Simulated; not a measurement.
CH5AlSSi at 11 levels of theory: results, times and hardware

CH5AlSSi has 9 atoms, and is taken here as neutral and with spin multiplicity 1. A run at the CCSD(T)/def2-TZVPP level (227 basis functions) took 64 s, on 2 threads of an AMD EPYC 7B13 (Zen 3). Every run below took under five minutes.

Neighbour distances include: Al–S 2.41 Å, Al–Si 2.44 Å, C–S 1.63 Å, Al–C 1.96 Å. Single points, computed with an electronic-structure code. Hardware for each run: 2 threads of an AMD EPYC 7B13 (Zen 3).

Method        Basis                       Energy (hartree)  Correlation energy (hartree)  HOMO–LUMO gap (eV)  Dipole (D)  Wall time  Notes
LDA           def2-TZVPP (227 functions)  −967.25077        –                             1.97                –           1.6 s
revPBE-D4     def2-TZVPP (227 functions)  −971.05856        –                             2.10                –           2.5 s
B97M-V        def2-TZVPP (227 functions)  −971.00391        –                             2.58                –           11 s
r²SCAN-D4     def2-TZVPP (227 functions)  −971.12710        –                             2.41                1.94        5.5 s      also forces
CAM-B3LYP-D4  def2-TZVPP (227 functions)  −971.23047        –                             6.70                –           4.5 s
HSE06-D4      def2-TZVPP (227 functions)  −970.78769        –                             3.42                –           4.0 s
PBE0-D4       def2-TZVPP (227 functions)  −970.81067        –                             4.20                –           3.9 s
B2PLYP        def2-TZVPP (227 functions)  −970.82738        –                             –                   –           7.0 s      16 frozen orbitals
MP2           def2-QZVPP (417 functions)  −969.77016        −0.57322                      –                   –           24 s       16 frozen orbitals
RPA@PBE       def2-TZVPP (227 functions)  −970.08567        −0.97586                      –                   –           5.5 s      16 frozen orbitals
CCSD(T)       def2-TZVPP (227 functions)  −969.78633        −0.61813                      –                   –           64 s       16 frozen orbitals

At the same numerical settings on the same kind of machine, B2PLYP/def2-TZVPP took about 4.5 times as long as LDA/def2-TZVPP, RPA@PBE/def2-TZVPP about 3.5 times and CCSD(T)/def2-TZVPP about 41 times. No ratio to LDA/def2-TZVPP is drawn for r²SCAN-D4/def2-TZVPP or MP2/def2-QZVPP, since the runs differ in settings.

The CCSD(T)/def2-TZVPP run was launched with:
    dft run in.yaml --threads 2 --pin off --events-out ev --progress --plain --max-ram 4352MiB

Each time is the wall time of a single run on a host shared with other jobs, which makes it rough. The program was a development build of December 2026, and later builds may differ in speed. Unless noted, its times include a search for a lower state from other starts. Results belong to these settings; their convergence is not shown here.
